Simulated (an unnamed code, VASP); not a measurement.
# How long does HSE06 take for Si2Te2?

The system is a slab of composition Si2Te2. A run at the HSE06 level (4 atoms, 4×4×1 k mesh) took 5.6 min in the unnamed code, on 4 threads of an Arm Neoverse V2.

Cell: 4 atoms, edges of 4.446, 4.061 and 28.835 Å, angles of 90°. Single points with forces and stress, run with the unnamed code. Settings: no spin polarisation.

| Method | Basis | k mesh | Gap (eV) | Largest force (eV/Å) | Wall time | Hardware | Notes |
| --- | --- | --- | --- | --- | --- | --- | --- |
| PBE | PAW, 420 eV | 4×4×1 | 1.48 | 0.149 | 4.6 s | 4 threads, Arm Neoverse N1 |  |
| r²SCAN | PAW, 500 eV | 6×6×1 | 0.78 | 0.002 | 19 s | 4 threads, Arm Neoverse V2 | also bands on a path |
| HSE06 | PAW, 420 eV | 4×4×1 | 1.86 | 0.141 | 5.6 min | 4 threads, Arm Neoverse V2 | also bands on a path |
| PBE0 | PAW, 420 eV | 4×4×1 | 2.45 | 0.169 | 3.8 min | 1 × NVIDIA H100 + 2 threads, AMD EPYC 7R13 (Zen 3) | also bands on a path |

No ratio to PBE is drawn for r²SCAN, HSE06 or PBE0, since the runs differ in hardware and settings. The gap is 0.38 eV wider with HSE06 than with PBE. A busy host probably lengthened the run of PBE0.

The cell is the same as above. Single points with forces and stress, computed with VASP 6.6.1. Settings: no spin polarisation.

| Method | Basis | k mesh | Gap (eV) | Largest force (eV/Å) | Hardware | Notes |
| --- | --- | --- | --- | --- | --- | --- |
| PBE | PAW (Si, Te), 400 eV | 6×6×1 | 0.71 | 0.190 | 1 MPI rank, Intel Xeon |  |
| r²SCAN | PAW (Si, Te), 440 eV | 4×4×1 | 1.57 | 0.056 | 1 MPI rank, AMD EPYC (Zen 3) | also fields on a grid |
| PBE0 | PAW (Si, Te), 400 eV | 4×4×1 | 2.53 | 0.201 | 1 MPI rank, Intel Xeon |  |

Another structure of this composition, at the start: 4 atoms, edges of 4.341, 4.101 and 28.835 Å, angles of 90°. Relaxations of the atoms and part of the cell, computed with the unnamed code. Settings: a 6×6×1 k mesh; no spin polarisation. Each one ran with one NVIDIA H100 GPU and 2 threads of an AMD EPYC 7R13 (Zen 3).

| Method | Basis | Gap (eV) | Wall time |
| --- | --- | --- | --- |
| LDA | PAW, 420 eV | 0.63 | 93 s |
| r²SCAN | PAW, 500 eV | 0.78 | 1.8 min |

No ratio is drawn from the two times, since the runs differ in settings. A busy host probably lengthened the runs of LDA and r²SCAN.

The HSE06 run was launched with `dft run input.yaml --threads 4 --pin off --max-ram 5529MiB --backend cpu --events-out ev --progress --plain --runs-dir out`.

Times are wall-clock times, each measured once on a host shared with other jobs, which makes it rough. Other jobs may have used the GPU too. The unnamed code was a development build of December 2026, and later builds may differ in speed. Gaps lie between the cell's highest filled and lowest empty level on the k mesh. Results belong to these settings; their convergence is not shown here.
